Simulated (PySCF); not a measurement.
# What PBE and PBE0 cost for C6H9NO2

C6H9NO2 (SMILES CC(=O)NC1=CCOC1) has 18 atoms, and is taken here as neutral and with spin multiplicity 1. An NMR calculation at the PBE0/pcSseg-1 level (198 basis functions) took 60 s in PySCF, on 1 thread of an Arm Neoverse N1. Every run below took under five minutes.

Neighbour distances include: C–O 1.21 to 1.42 Å, C–N 1.37 to 1.39 Å, C–C 1.33 to 1.51 Å, N–H 1.01 Å. NMR calculations, computed with PySCF 2.14.0 (with in-house routines). Settings: pcSseg-1 (198 functions); density fitting.

| Method | Mean C shielding (ppm) | Mean H shielding (ppm) | HOMO–LUMO gap (eV) | Wall time | Hardware | Notes |
| --- | --- | --- | --- | --- | --- | --- |
| PBE | 82.8 | 27.13 | 3.95 | 31 s | 1 thread, Arm Neoverse V1 | continuum solvent, chloroform |
| PBE0 | 87.3 | 27.47 | 6.09 | 60 s | 1 thread, Arm Neoverse N1 | also fields on a grid |

No cost ratio is given, since the runs differ in hardware and settings.

Each time is the wall time of a single run on a shared host, where other jobs can slow it. Results belong to these settings; their convergence is not shown here.
